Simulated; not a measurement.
# The cost of calculations on C3F6NO4S2

C3F6NO4S2 (SMILES O=S1(=O)[N-]S(=O)(=O)C(F)(F)C(F)(F)C1(F)F) has 16 atoms, and is taken here with a charge of −1 and with spin multiplicity 1. A run at the PBE0-D4/def2-SVPD level (364 basis functions) took 11 s, on 6 threads of an Intel Xeon 6975P-C (Granite Rapids), building on an earlier run. Every run below took under a minute.

Neighbour distances include: S–O 1.46 to 1.47 Å, N–S 1.62 Å, C–S 1.88 Å, C–F 1.34 to 1.36 Å. Single points, computed with an electronic-structure code. Settings: no search from other starts. Hardware for each run: 6 threads of an Intel Xeon 6975P-C (Granite Rapids).
- PBE-D4 (def2-SVPD, 364 functions; started from an earlier run): 4.2 s; energy −1863.05683 hartree, HOMO–LUMO gap 5.15 eV
- r²SCAN-D4 (def2-SVP, 232 functions; started from an earlier run; also forces): 3.7 s; energy −1863.75509 hartree, HOMO–LUMO gap 6.01 eV
- HF (6-31G, 152 functions): 0.95 s; energy −1858.09834 hartree, HOMO–LUMO gap 15.88 eV
- B3LYP-D4 (6-31G, 152 functions): 1.9 s; energy −1864.57450 hartree, HOMO–LUMO gap 7.12 eV
- PBE0-D4 (def2-SVPD, 364 functions; started from an earlier run): 11 s; energy −1863.06629 hartree, HOMO–LUMO gap 7.64 eV

No ratio to PBE-D4/def2-SVPD is drawn for r²SCAN-D4/def2-SVP, B3LYP-D4/6-31G or PBE0-D4/def2-SVPD, because of different settings or a start from an earlier run.

The PBE0-D4/def2-SVPD run was launched with `dft run in.yaml --threads 6 --pin off --events-out ev --progress --plain --max-ram 7833MiB`.

Each time is the wall time of a single run on a shared host, where other jobs can slow it. The times of the program are those of a development build of December 2026. Results belong to these settings; their convergence is not shown here.
